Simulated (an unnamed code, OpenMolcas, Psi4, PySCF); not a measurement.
C3H4O at 13 levels of theory: results, times and hardware

C3H4O has 8 atoms, and is taken here with a charge of +1 and with spin multiplicity 2. A run at the CCSD(T)/cc-pVDZ level (76 basis functions) took 13 s in the unnamed code, on 1 thread of an AMD EPYC 9R45 (Zen 5).

Neighbour distances: C–O 1.16 Å, C–C 1.31 to 1.50 Å, C–H 1.08 to 1.09 Å. Single points, run with the unnamed code. Settings: cc-pVDZ (76 functions); unrestricted. Hardware for each run: 1 thread of an AMD EPYC 9R45 (Zen 5).

Method   Energy (hartree)  Correlation energy (hartree)  Wall time  Notes
PBE      −191.37033        –                             2.4 s
revPBE   −191.55611        –                             2.4 s
r²SCAN   −191.49582        –                             4.5 s
HF       −190.48562        –                             0.98 s
HSE06    −191.36771        –                             3.6 s
PBE0     −191.37736        –                             3.6 s
ωB97M-V  −191.51816        –                             22 s
B2PLYP   −191.40795        –                             3.9 s      4 frozen orbitals
MP2      −191.02909        −0.54347                      0.98 s     4 frozen orbitals
RPA@PBE  −191.32396        −0.88229                      3.6 s      4 frozen orbitals
CCSD(T)  −191.08534        −0.59972                      13 s       4 frozen orbitals

No ratio to PBE is drawn for the higher levels, because of different settings or searches for a lower state. MP2 gives 91 % of the correlation energy of CCSD(T).

The geometry is the same as above. Single points, computed with Psi4 1.11. Settings: cc-pVDZ (76 functions); unrestricted.

Method   Energy (hartree)  Correlation energy (hartree)  Hardware                                              Notes
PBE      −191.37034        –                             1 thread, Intel Xeon 6975P-C (Granite Rapids)         also forces
r²SCAN   −191.49583        –                             1 thread, Intel Xeon 6975P-C (Granite Rapids)
HF       −190.48562        –                             1 thread, Intel Xeon Platinum 8259CL (Cascade Lake)   also forces
HSE06    −191.39407        –                             1 thread, Intel Xeon Platinum 8581C (Emerald Rapids)  also forces
B2PLYP   −191.40796        –                             1 thread, Intel Xeon 6975P-C (Granite Rapids)         4 frozen orbitals; density fitting for correlation
MP2      −191.02909        −0.54347                      1 thread, Intel Xeon Platinum 8259CL (Cascade Lake)   4 frozen orbitals
MP3      −191.04928        −0.56365                      1 thread, Intel Xeon Platinum 8581C (Emerald Rapids)  4 frozen orbitals
CCSD(T)  −191.08534        −0.59972                      1 thread, Intel Xeon Platinum 8259CL (Cascade Lake)   4 frozen orbitals

MP2 gives 91 % of the correlation energy of CCSD(T).

The geometry is the same as above. Single points, computed with PySCF 2.14.0. Settings: cc-pVDZ (76 functions); unrestricted. Each run used 1 thread of an Arm Neoverse V2.

Method   Energy (hartree)  Correlation energy (hartree)  Notes
PBE      −191.37033        –
r²SCAN   −191.49582        –
B3LYP    −191.59904        –
B2PLYP   −191.40795        –                             4 frozen orbitals
CCSD(T)  −191.08534        −0.59972                      4 frozen orbitals

The geometry is the same as above. Single points, run with OpenMolcas 26.06. Settings: cc-pVDZ (76 functions). Each run used 1 thread of an Arm Neoverse V2.

Method   Energy (hartree)  Notes
PBE      −191.37033        unrestricted
r²SCAN   −191.49582        unrestricted
HF       −190.48562        unrestricted
PBE0     −191.37736        unrestricted
CCSD(T)  −191.08573        4 frozen orbitals; restricted open-shell

The CCSD(T) (unnamed code) run was launched with:
    dft run molecule.yaml --threads 1 --pin off --max-ram 3480MiB --events-out events.jsonl --progress --plain --runs-dir runs

Each time is the wall time of a single run on a shared host, where other jobs can slow it. The unnamed code was a development build of December 2026, and later builds may differ in speed. Unless noted, its times include a search for a lower state from other starts. Results belong to these settings; their convergence is not shown here.
